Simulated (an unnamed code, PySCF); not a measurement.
# C7H8O at 14 levels of theory: results, times and hardware

C7H8O (SMILES Cc1cccc(O)c1) has 16 atoms, and is taken here as neutral and with spin multiplicity 1. A run at the CCSD(T)/def2-TZVPP level (360 basis functions) took 16 s in the unnamed code, on one NVIDIA H100 GPU and 2 threads of an AMD EPYC 7R13 (Zen 3).

Neighbour distances: C–O 1.36 Å, C–C 1.38 to 1.50 Å, O–H 0.96 Å, C–H 1.08 to 1.09 Å. Single points, run with the unnamed code. Hardware for each run: one NVIDIA H100 GPU and 2 threads of an AMD EPYC 7R13 (Zen 3).

| Method | Basis | Energy (hartree) | Correlation energy (hartree) | HOMO–LUMO gap (eV) | Dipole (D) | Wall time | Notes |
| --- | --- | --- | --- | --- | --- | --- | --- |
| BLYP-D4 | def2-TZVPP (360 functions) | −346.81772 | – | 4.32 | – | 2.7 s |  |
| revPBE-D4 | def2-TZVPP (360 functions) | −346.86966 | – | 4.35 | – | 3.0 s |  |
| B97M-V | def2-TZVPP (360 functions) | −346.91707 | – | 4.75 | – | 3.9 s |  |
| r²SCAN-D4 | def2-TZVPP (360 functions) | −346.72893 | – | 4.69 | 0.92 | 4.2 s | also forces |
| HSE06-D4 | def2-TZVPP (360 functions) | −346.50659 | – | 5.50 | – | 4.4 s |  |
| PBE0-D4 | def2-TZVPP (360 functions) | −346.52651 | – | 6.26 | – | 3.1 s |  |
| ωB97X-V | def2-TZVPP (360 functions) | −346.81683 | – | 10.48 | – | 5.5 s |  |
| B2PLYP | def2-TZVPP (360 functions) | −346.62775 | – | – | – | 5.5 s | 8 frozen orbitals |
| MP2 | def2-QZVPP (696 functions) | −346.19307 | −1.44672 | – | – | 6.0 s | 8 frozen orbitals |
| RPA@PBE | def2-TZVPP (360 functions) | −346.80348 | −2.14449 | – | – | 7.5 s | 8 frozen orbitals |
| CCSD(T) | def2-TZVPP (360 functions) | −346.18744 | −1.45594 | – | – | 16 s | 8 frozen orbitals |

No ratio to BLYP-D4/def2-TZVPP is drawn for the higher levels, because of different settings or a GPU on a shared host.

Neighbour distances: C–O 1.36 Å, C–C 1.38 to 1.50 Å, O–H 0.96 Å, C–H 1.08 to 1.09 Å. Single points, computed with PySCF 2.14.0. Settings: def2-SVP (152 functions). Hardware for each run: 1 thread of an Intel Xeon at 2.7 GHz.

| Method | Energy (hartree) | HOMO–LUMO gap (eV) | Dipole (D) | Notes |
| --- | --- | --- | --- | --- |
| PBE | −346.09970 | 4.38 | 0.96 |  |
| r²SCAN | −346.33336 | 4.74 | 0.96 |  |
| PBE0 | −346.13490 | 6.36 | 0.99 |  |
| B2PLYP | −346.16233 | – | – | 8 frozen orbitals |

The CCSD(T)/def2-TZVPP run was launched with `dft run in.yaml --threads 2 --pin off --events-out ev --progress --plain --max-ram 32768MiB --backend cuda --devices 0, --max-vram 18GiB`.

Each time is the wall time of a single run on a shared host, where other jobs can slow it. Other jobs may have used the GPU too. The unnamed code was a development build of December 2026, and later builds may differ in speed. Unless noted, its times include a search for a lower state from other starts. The results hold for the settings shown, and need not be converged.
